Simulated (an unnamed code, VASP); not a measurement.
# BeTeSe4 at 2 levels of theory: results, times and hardware

The system is a crystal of composition BeTeSe4. A relaxation of cell and atoms at the r²SCAN+rVV10 level (6 atoms, 6×6×6 k mesh) took 4.3 min in the unnamed code, on 2 threads of an Arm Neoverse V2.

Starting cell: 6 atoms, space group I-4, edges of 6.420 Å, angles of 132.1°, 132.1° and 70.1°, 23.80 Å³ per atom. Relaxation of cell and atoms, run with the unnamed code. Settings: plane waves to 500 eV with PAW; a 6×6×6 k mesh; no spin polarisation. r²SCAN+rVV10 took 4.3 min on 2 threads of an Arm Neoverse V2. Result: relaxed volume 25.87 Å³/atom, gap 0.18 eV.

The cell is the same as at the start above. Single point with forces and stress, run with VASP 6.6.1. Settings: plane waves to 600 eV with PAW (Be, Se, Te); a 6×6×6 k mesh; no spin polarisation; PBEsol. Result: no gap, pressure 0.1 GPa, largest force 0.019 eV/Å.

A busy host probably lengthened the run of PBEsol.

The r²SCAN+rVV10 run was launched with `dft run input.yaml --threads 2 --pin off --max-ram 2211MiB --backend cpu --events-out ev --progress --plain --runs-dir out`.

Times are wall-clock times, each measured once on a shared host, where other jobs can slow it. The unnamed code was a development build of December 2026, and later builds may differ in speed. Gaps are read on the k mesh, which can miss the band edges. The results hold for the settings shown, and need not be converged.
